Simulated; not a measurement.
How long does CCSD(T) take for C4Ga?

C4Ga has 5 atoms, and is taken here as neutral and with spin multiplicity 2. A run at the CCSD(T)/def2-TZVPPD level (202 basis functions) took 4.0 min, on 4 threads of an AMD EPYC 9R45 (Zen 5), building on an earlier run. Every run below took under five minutes.

Neighbour distances: Ga–C 1.91 Å, C–C 1.26 to 1.35 Å. Single points, run with an electronic-structure code. Settings: unrestricted; no search from other starts. Hardware for each run: 4 threads of an AMD EPYC 9R45 (Zen 5).

Method     Basis                        Energy (hartree)  Correlation energy (hartree)  Wall time  Notes
PBE-D4     def2-TZVPD (202 functions)   −2076.61424       –                             6.5 s      started from an earlier run
r²SCAN-D4  def2-TZVPD (202 functions)   −2076.98608       –                             12 s       started from an earlier run
PBE0-D4    def2-TZVPD (202 functions)   −2076.64378       –                             13 s
CCSD(T)    def2-TZVPPD (202 functions)  −2075.35345       −0.78678                      4.0 min    13 frozen orbitals; started from an earlier run

No ratio to PBE-D4/def2-TZVPD is drawn for r²SCAN-D4/def2-TZVPD, PBE0-D4/def2-TZVPD or CCSD(T)/def2-TZVPPD, because of different settings or a start from an earlier run. ⟨S²⟩ of the unrestricted determinant reaches 1.29, against 0.75 for a pure spin state. The T1 diagnostic reaches 0.049, so coupled cluster is less dependable here than usual.

Another geometry was used too. Neighbour distances: Ga–C 2.05 Å, C–C 1.18 to 1.37 Å. The geometry need not be a minimum. Single point, computed with an electronic-structure code. Settings: def2-TZVPP (172 functions); unrestricted. RPA@HSE06 (13 frozen orbitals) took 30 s on 4 threads of an AMD EPYC 9R45 (Zen 5). Result: energy −2075.59477 hartree, correlation energy −1.06793 hartree.

The CCSD(T)/def2-TZVPPD run was launched with:
    dft run in.yaml --threads 4 --pin off --events-out ev --progress --plain --max-ram 4787MiB

Times are wall-clock times, each measured once on a host shared with other jobs, which makes it rough. The times of the program are those of a development build of December 2026. Unless noted, its times include a search for a lower state from other starts. The results hold for the settings shown, and need not be converged.
